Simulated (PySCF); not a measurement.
How long does PBE0 take for C6H5Cl?

C6H5Cl (SMILES CC#CC1=C(Cl)C1) has 12 atoms, and is taken here as neutral and with spin multiplicity 1. A TDDFT calculation at the PBE0/def2-SVPD level (187 basis functions) took 26 s in PySCF, on 1 thread of an Intel Xeon Platinum 8259CL (Cascade Lake). Every run below took under a minute.

Neighbour distances: C–Cl 1.68 Å, C–C 1.21 to 1.53 Å, C–H 1.08 to 1.09 Å. TDDFT calculation with polarisability, computed with PySCF 2.14.0 (with in-house routines). Settings: def2-SVPD (187 functions); density fitting. PBE0 (6 singlets and 2 triplets) took 26 s on 1 thread of an Intel Xeon Platinum 8259CL (Cascade Lake). Result: lowest singlet excitation 4.84 eV, HOMO–LUMO gap 5.54 eV.

Neighbour distances: C–Cl 1.68 Å, C–C 1.21 to 1.53 Å, C–H 1.08 to 1.09 Å. NMR calculation, run with PySCF 2.14.0 (with in-house routines). Settings: pcSseg-1 (151 functions); density fitting; continuum solvent, dichloromethane. WP04 took 11 s on 1 thread of an Arm Neoverse V2. Result: mean C shielding 101.7 ppm, mean H shielding 29.76 ppm, HOMO–LUMO gap 4.72 eV.

Times are wall-clock times, each measured once on a shared host, where other jobs can slow it. Results belong to these settings; their convergence is not shown here.
